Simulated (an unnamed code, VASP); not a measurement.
FeH4O2Cl2: results and run times by method

The system is a crystal of composition FeH4O2Cl2. A run at the r²SCAN level (18 atoms, 4×4×3 k mesh) needed 26 min in VASP, with 1 MPI rank on an Intel Xeon (Emerald Rapids).

Starting cell: 9 atoms, space group C2/m, edges of 5.638, 5.638 and 3.637 Å, angles of 95.3°, 95.3° and 98.6°, 12.57 Å³ per atom. Relaxation of cell and atoms, run with the unnamed code. Further output: populations. Settings: plane waves to 420 eV with PAW; a 4×4×6 k mesh; spin-polarised; PBE. Result: relaxed volume 13.34 Å³/atom, gap 0.17 eV, net moment 4.00 μB.

Another cell: 18 atoms, space group C2/m, edges of 5.548, 5.548 and 7.200 Å, angles of 95.3°, 95.3° and 98.4°, 12.06 Å³ per atom. Single point with forces, stress and populations, run with VASP 6.6.1. Settings: plane waves to 660 eV with PAW (Cl, Fe, H, O); a 4×4×3 k mesh; spin-polarised. r²SCAN took 26 min with 1 MPI rank on an Intel Xeon (Emerald Rapids). Result: gap 1.08 eV, pressure 9.0 GPa, largest force 4.398 eV/Å.

The forces show that the atoms are well away from equilibrium. The time of r²SCAN includes a first step with PBE, which took 11 min.

Each step of the r²SCAN run was launched with:
    mpirun -np 1 vasp_std > vasp.out

Each time is the wall time of a single run on a host shared with other jobs, which makes it rough. Gaps are read on the k mesh, which can miss the band edges. The results hold for the settings shown, and need not be converged.
